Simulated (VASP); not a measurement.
# NpS at 2 levels of theory: results, times and hardware

The system is a crystal of composition NpS. A run at the r²SCAN level (4 atoms, 10×10×5 k mesh) finished in 11 min in VASP, with 4 MPI ranks on an Intel Xeon Platinum 8375C (Ice Lake).

Cell: 4 atoms, space group Fm-3m, edges of 3.908, 3.908 and 7.815 Å, angles of 60°, 21.10 Å³ per atom. Single points with populations, run with VASP 6.6.1. Settings: a 10×10×5 k mesh; spin-polarised.

| Method | Basis | Gap (eV) | Pressure (GPa) | Wall time | Hardware |
| --- | --- | --- | --- | --- | --- |
| PBE | PAW (Np, S), 500 eV | none | −1.1 | 5.7 min | 1 MPI rank, AMD EPYC 7R13 (Zen 3) |
| r²SCAN | PAW (Np, S), 800 eV | none | 1.9 | 11 min | 4 MPI ranks, Intel Xeon Platinum 8375C (Ice Lake) |

No ratio is drawn from the two times, since the runs differ in hardware and settings. The time of r²SCAN includes a first step with PBE, which took 3.2 min. A busy host probably lengthened the run of PBE.

Each step of the r²SCAN run was launched with `mpirun -np 4 vasp_std > vasp.out`.

Each time is the wall time of a single run on a host shared with other jobs, which makes it rough. Some runs may not have reached the lowest state. Results belong to these settings; their convergence is not shown here.
